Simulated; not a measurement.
CH3AlGa at 2 levels of theory: results, times and hardware

CH3AlGa has 6 atoms, and is taken here with a charge of −1 and with spin multiplicity 1. A run at the r²SCAN-D4/def2-SVPD level (106 basis functions) took 4.8 s, on 2 threads of an AMD EPYC (Zen 3).

Neighbour distances: Ga–C 2.30 Å, Al–C 1.94 Å, C–H 1.12 to 1.13 Å. No bond of normal length joins CH2AlGa and H, which come within 2.22 Å. Single points, computed with an electronic-structure code. Each run used 2 threads of an AMD EPYC (Zen 3).

Method     Basis                      Energy (hartree)  Wall time  Notes
r²SCAN-D4  def2-SVPD (106 functions)  −2206.72412       4.8 s      no search from other starts
HF         STO-3G (35 functions)      −2178.67455       3.9 s

No ratio is drawn from the two times, since the runs differ in settings.

The r²SCAN-D4/def2-SVPD run was launched with:
    dft run input.yaml --threads 2 --pin off --max-ram 4350MiB --events-out events.jsonl --progress --plain --runs-dir runs

Times are wall-clock times, each measured once on a host shared with other jobs, which makes it rough. The times of the program are those of a development build of December 2026. Unless noted, its times include a search for a lower state from other starts. Results belong to these settings; their convergence is not shown here.
